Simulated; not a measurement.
# The cost of calculations on CH4AlNSi

CH4AlNSi has 8 atoms, and is taken here as neutral and with spin multiplicity 1. A geometry optimisation at the PBE0-D4/def2-TZVP level (160 basis functions) finished in 34 s, on 2 threads of an AMD EPYC 9R45 (Zen 5). Every run below took under a minute.

Neighbour distances at the start include: Al–Si 2.41 Å, Si–C 1.86 Å, Al–C 2.19 Å, C–N 1.24 Å. Geometry optimisations, computed with an electronic-structure code.
- PBE (def2-SVP, 84 functions): 35 s on 2 threads of an Arm Neoverse V1; energy −626.46501 hartree, dipole 2.14 D
- PBE0-D4 (def2-TZVP, 160 functions): 34 s on 2 threads of an AMD EPYC 9R45 (Zen 5); energy −626.81112 hartree, dipole 1.80 D

No ratio is drawn from the two times, since the runs differ in hardware and settings.

The PBE0-D4/def2-TZVP run was launched with `dft run in.yaml --threads 2 --pin off --events-out ev --progress --plain --max-ram 4352MiB`.

Each time is the wall time of a single run on a shared host, where other jobs can slow it. The program was a development build of December 2026, and later builds may differ in speed. Unless noted, its times include a search for a lower state from other starts. Results belong to these settings; their convergence is not shown here.
